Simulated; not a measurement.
# CH4FSi2: results and run times by method

CH4FSi2 has 8 atoms, and is taken here with a charge of +1 and with spin multiplicity 1. A run at the CCSD(T)/def2-TZVPP level (202 basis functions) finished in 63 s, on 2 threads of an Arm Neoverse V1.

Neighbour distances: Si–C 1.74 Å, Si–H 1.47 to 1.48 Å, F–H 0.92 Å, C–H 1.09 Å. No bond of normal length joins HF and CH3Si2, which come within 2.32 Å. Single points, computed with an electronic-structure code. Settings: def2-TZVPP (202 functions). Each one ran with 2 threads of an Arm Neoverse V1.

| Method | Energy (hartree) | Correlation energy (hartree) | HOMO–LUMO gap (eV) | Wall time | Notes |
| --- | --- | --- | --- | --- | --- |
| PBE-D4 | −718.62370 | – | – | 2.3 s |  |
| r²SCAN-D4 | −718.94035 | – | – | 4.7 s |  |
| B3LYP-D4 | −719.12403 | – | – | 3.1 s |  |
| PBE0-D4 | −718.67861 | – | 5.12 | 3.2 s |  |
| ωB97M-V | −718.98538 | – | – | 10 s |  |
| CCSD(T) | −717.93930 | −0.68012 | – | 63 s | 12 frozen orbitals |

At the same numerical settings on the same kind of machine, r²SCAN-D4 took about 2.0 times as long as PBE-D4, ωB97M-V about 4.3 times and CCSD(T) about 27 times.

The CCSD(T) run was launched with `dft run in.yaml --threads 2 --pin off --events-out ev --progress --plain --max-ram 4352MiB`.

Each time is the wall time of a single run on a shared host, where other jobs can slow it. The times of the program are those of a development build of December 2026. Unless noted, its times include a search for a lower state from other starts. The results hold for the settings shown, and need not be converged.
